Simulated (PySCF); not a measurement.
# Timings for C8H6N2: LDA, PBE0 and more

C8H6N2 (SMILES C=Nc1ccc(C#N)cc1) has 16 atoms, and is taken here as neutral and with spin multiplicity 1. An NMR calculation at the PBE0/pcSseg-1 level (200 basis functions) took 34 s in PySCF, on 1 thread of an Arm Neoverse V2. Every run below took under a minute.

Neighbour distances: C–N 1.15 to 1.38 Å, C–C 1.38 to 1.41 Å, C–H 1.08 to 1.09 Å. NMR calculations, computed with PySCF 2.14.0 (with in-house routines). Settings: density fitting. Each run used 1 thread of an Arm Neoverse V2.
- LDA (cc-pVDZ, 170 functions): 36 s; mean C shielding 66.9 ppm, mean H shielding 23.88 ppm, HOMO–LUMO gap 3.12 eV
- HCTH407 (6-311G**, 216 functions; also field gradients and a triplet excitation): 46 s; mean C shielding 59.4 ppm, mean H shielding 24.62 ppm, HOMO–LUMO gap 3.25 eV
- PBE0 (pcSseg-1, 200 functions; also field gradients and fields on a grid): 34 s; mean C shielding 51.3 ppm, mean H shielding 24.15 ppm, HOMO–LUMO gap 5.15 eV

No ratio to LDA/cc-pVDZ is drawn for PBE0/pcSseg-1, since the runs differ in settings.

Times are wall-clock times, each measured once on a host shared with other jobs, which makes it rough. Results belong to these settings; their convergence is not shown here.
